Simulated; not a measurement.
The cost of calculations on AlSiPH4

AlSiPH4 (SMILES [AlH]1[SiH2][PH]1) has 7 atoms, and is taken here as neutral and with spin multiplicity 1. A run at the CCSD(T)/def2-TZVPP level (182 basis functions) finished in 13 s, on 2 threads of an Intel Xeon Platinum 8581C (Emerald Rapids). Every run below took under a minute.

Neighbour distances include: Si–P 2.33 Å, Al–P 2.31 Å, Al–Si 2.33 Å, P–H 1.45 Å. Single points, computed with an electronic-structure code. Each run used 2 threads of an Intel Xeon Platinum 8581C (Emerald Rapids).

Method        Basis                       Energy (hartree)  Correlation energy (hartree)  HOMO–LUMO gap (eV)  Dipole (D)  Wall time  Notes
LDA           def2-TZVPP (182 functions)  −872.17638        –                             2.31                –           0.85 s
BLYP-D4       def2-TZVPP (182 functions)  −875.67849        –                             2.40                –           1.4 s
B97M-V        def2-TZVPP (182 functions)  −875.46517        –                             2.73                –           4.1 s
r²SCAN-D4     def2-TZVPP (182 functions)  −875.59688        –                             2.82                1.55        2.6 s      also forces
CAM-B3LYP-D4  def2-TZVPP (182 functions)  −875.68735        –                             6.19                –           2.1 s
HSE06-D4      def2-TZVPP (182 functions)  −875.29516        –                             3.31                –           1.7 s
PBE0-D4       def2-TZVPP (182 functions)  −875.31535        –                             4.06                –           1.5 s
B2PLYP        def2-TZVPP (182 functions)  −875.30528        –                             –                   –           2.9 s      15 frozen orbitals
MP2           def2-QZVPP (330 functions)  −874.31166        −0.37881                      –                   –           9.0 s      15 frozen orbitals
RPA@PBE       def2-TZVPP (182 functions)  −874.53588        −0.67322                      –                   –           2.4 s      15 frozen orbitals
CCSD(T)       def2-TZVPP (182 functions)  −874.32525        −0.41745                      –                   –           13 s       15 frozen orbitals

With matching settings and hardware, B2PLYP/def2-TZVPP took about 2.2 times as long as BLYP-D4/def2-TZVPP, RPA@PBE/def2-TZVPP about 1.8 times and CCSD(T)/def2-TZVPP about 9.3 times. No ratio to BLYP-D4/def2-TZVPP is drawn for r²SCAN-D4/def2-TZVPP or MP2/def2-QZVPP, since the runs differ in settings.

The CCSD(T)/def2-TZVPP run was launched with:
    dft run in.yaml --threads 2 --pin off --events-out ev --progress --plain --max-ram 4352MiB

Times are wall-clock times, each measured once on a shared host, where other jobs can slow it. The times of the program are those of a development build of December 2026. Unless noted, its times include a search for a lower state from other starts. Results belong to these settings; their convergence is not shown here.
